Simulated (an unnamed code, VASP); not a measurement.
# The cost of calculations on Si11O23Cl

The system is a supercell of composition Si11O23Cl with a charge of −1 per cell. A run at the HSE06 level (35 atoms, 1×1×1 shifted k mesh) needed 21 s in the unnamed code, on 8 threads of an Arm Neoverse V2, building on an earlier run.

Cell: 35 atoms, edges of 7.454, 7.454 and 10.042 Å, angles of 70.3°, 70.3° and 71.4°, 13.75 Å³ per atom. Single points with forces, computed with the unnamed code. Settings: a 1×1×1 shifted k mesh; no spin polarisation. Each run used 8 threads of an Arm Neoverse V2.

| Method | Basis | Gap (eV) | Largest force (eV/Å) | Wall time | Notes |
| --- | --- | --- | --- | --- | --- |
| LDA | PAW (an earlier set), 420 eV | 2.87 | 0.754 | 2.6 s |  |
| PBE | PAW (an earlier set), 550 eV | 2.96 | 0.038 | 3.5 s |  |
| r²SCAN | PAW (an earlier set), 500 eV | 3.55 | 0.578 | 5.3 s |  |
| HSE06 | PAW (an earlier set), 420 eV | 5.09 | 1.005 | 21 s | started from an earlier run; also populations and analysis of states |

No ratio to PBE is drawn for r²SCAN or HSE06, since the runs differ in settings. The gap is 2.22 eV wider with HSE06 than with LDA.

The cell is the same as above. Single points with forces and stress, computed with VASP 6.6.1. Settings: no spin polarisation.

| Method | Basis | k mesh | Largest force (eV/Å) | Hardware | Notes |
| --- | --- | --- | --- | --- | --- |
| PBE | PAW (Cl, O, Si), 520 eV | 1×1×1 | 0.168 | 1 MPI rank, Intel Xeon (Emerald Rapids) |  |
| r²SCAN | PAW (Cl, O, Si), 580 eV | 1×1×1 shifted | 0.452 | 1 MPI rank, AMD EPYC (Zen 5) | symmetry off |
| HSE06 | PAW (Cl, O, Si), 520 eV | 1×1×1 shifted | 0.810 | 1 MPI rank, AMD EPYC (Zen 5) | PRECFOCK = Fast; symmetry off; also fields on a grid |

The HSE06 (unnamed code) run was launched with `dft run input.yaml --threads 8 --pin off --max-ram 18841MiB --backend cpu --events-out ev --progress --plain --runs-dir out`.

Each time is the wall time of a single run on a shared host, where other jobs can slow it. The times of the unnamed code are those of a development build of December 2026. Gaps lie between the cell's highest filled and lowest empty level on the k mesh. The 1×1×1 mesh is coarse, and a denser one would cost more. Results belong to these settings; their convergence is not shown here.
